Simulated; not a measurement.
# Ge3H6O9 at 3 levels of theory: results, times and hardware

Ge3H6O9 has 18 atoms, and is taken here as neutral and with spin multiplicity 3, which need not be its ground state. A run at the PBE0-D4/def2-SVP level (252 basis functions) needed 77 s, on 4 threads of an Intel Xeon at 2.5 GHz. Every run below took under five minutes.

Neighbour distances: Ge–O 1.66 to 2.19 Å, O–O 1.46 to 1.49 Å, O–H 0.98 to 1.09 Å. Single points, run with an electronic-structure code. Settings: def2-SVP (252 functions); unrestricted; no search from other starts. Each run used 4 threads of an Intel Xeon at 2.5 GHz.

| Method | Energy (hartree) | Wall time | Notes |
| --- | --- | --- | --- |
| PBE-D4 | −6908.58256 | 45 s | started from an earlier run |
| r²SCAN-D4 | −6909.82001 | 2.8 min | started from an earlier run |
| PBE0-D4 | −6908.65680 | 77 s |  |

No ratio to PBE-D4 is drawn for r²SCAN-D4 or PBE0-D4, because of different settings or a start from an earlier run.

The PBE0-D4 run was launched with `dft run in.yaml --threads 4 --pin off --events-out ev --progress --plain --max-ram 6963MiB`.

Each time is the wall time of a single run on a shared host, where other jobs can slow it. The times of the program are those of a development build of December 2026. The results hold for the settings shown, and need not be converged.
